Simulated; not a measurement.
The cost of calculations on C2H7Si

C2H7Si has 10 atoms, and is taken here with a charge of +1 and with spin multiplicity 1. A run at the CCSD(T)/def2-TZVPP level (202 basis functions) finished in 52 s, on 2 threads of an Arm Neoverse V1.

Neighbour distances: Si–C 2.25 Å, C–C 1.36 Å, Si–H 1.47 Å, C–H 1.09 Å. Single points, computed with an electronic-structure code. Settings: def2-TZVPP (202 functions). Each one ran with 2 threads of an Arm Neoverse V1.

Method     Energy (hartree)  Correlation energy (hartree)  HOMO–LUMO gap (eV)  Wall time  Notes
PBE-D4     −369.36425        –                             –                   2.3 s
r²SCAN-D4  −369.55067        –                             –                   5.0 s
B3LYP-D4   −369.66834        –                             –                   2.7 s
PBE0-D4    −369.40832        –                             8.13                2.9 s
ωB97M-V    −369.55233        –                             –                   10 s
CCSD(T)    −369.00420        −0.51478                      –                   52 s       7 frozen orbitals

At the same numerical settings on the same kind of machine, r²SCAN-D4 took about 2.2 times as long as PBE-D4, ωB97M-V about 4.4 times and CCSD(T) about 23 times.

The CCSD(T) run was launched with:
    dft run in.yaml --threads 2 --pin off --events-out ev --progress --plain --max-ram 4352MiB

Times are wall-clock times, each measured once on a host shared with other jobs, which makes it rough. The times of the program are those of a development build of December 2026. Unless noted, its times include a search for a lower state from other starts. The results hold for the settings shown, and need not be converged.
